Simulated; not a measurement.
# CHClFGe: results and run times by method

CHClFGe has 5 atoms, and is taken here as neutral and with spin multiplicity 2. A run at the CCSD(T)/def2-SVP level (83 basis functions) finished in 22 s, on 1 thread of an Arm Neoverse V2. Every run below took under a minute.

Neighbour distances include: Ge–Cl 2.32 Å, Ge–F 1.75 Å, Ge–C 1.97 Å, C–Cl 2.15 Å. Single points, computed with an electronic-structure code. Settings: def2-SVP (83 functions); unrestricted. Hardware for each run: 1 thread of an Arm Neoverse V2.

| Method | Energy (hartree) | Correlation energy (hartree) | Wall time | Notes |
| --- | --- | --- | --- | --- |
| PBE | −2674.46507 | – | 2.6 s |  |
| r²SCAN | −2675.01059 | – | 8.4 s |  |
| HF | −2672.10582 | – | 3.3 s |  |
| B3LYP | −2675.16131 | – | 4.2 s |  |
| ωB97M-V | −2674.92445 | – | 19 s |  |
| MP2 | −2672.74028 | −0.63446 | 2.6 s | 16 frozen orbitals |
| CCSD(T) | −2672.78857 | −0.68275 | 22 s | 16 frozen orbitals |

No ratio to PBE is drawn for the higher levels, because of different settings or searches for a lower state. MP2 gives 93 % of the correlation energy of CCSD(T).

The CCSD(T) run was launched with `dft run run.yaml --threads 1 --pin off --max-ram 3480MiB --events-out events.jsonl --progress --plain --runs-dir runs`.

Each time is the wall time of a single run on a host shared with other jobs, which makes it rough. The program was a development build of December 2026, and later builds may differ in speed. Unless noted, its times include a search for a lower state from other starts. The results hold for the settings shown, and need not be converged.
